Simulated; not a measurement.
# Timings for C5H9NSe: HF and r²SCAN

C5H9NSe (SMILES C[Se]C(C)CC#N) has 16 atoms, and is taken here as neutral and with spin multiplicity 1. A run at the r²SCAN-D4/def2-SVP level (161 basis functions) finished in 2.2 s, on 4 threads of an Arm Neoverse V2.

Neighbour distances: C–Se 1.95 to 2.01 Å, C–N 1.14 Å, C–C 1.44 to 1.53 Å, C–H 1.09 to 1.10 Å. Single points, computed with an electronic-structure code. Each run used 4 threads of an Arm Neoverse V2.

| Method | Basis | Energy (hartree) | Wall time | Notes |
| --- | --- | --- | --- | --- |
| r²SCAN-D4 | def2-SVP (161 functions) | −2651.59908 | 2.2 s | no search from other starts |
| HF | STO-3G (57 functions) | −2619.55976 | 0.28 s |  |

No ratio is drawn from the two times, since the runs differ in settings.

The r²SCAN-D4/def2-SVP run was launched with `dft run input.yaml --threads 4 --pin off --max-ram 7830MiB --events-out events.jsonl --progress --plain --runs-dir runs`.

Times are wall-clock times, each measured once on a host shared with other jobs, which makes it rough. The program was a development build of December 2026, and later builds may differ in speed. Unless noted, its times include a search for a lower state from other starts. The results hold for the settings shown, and need not be converged.
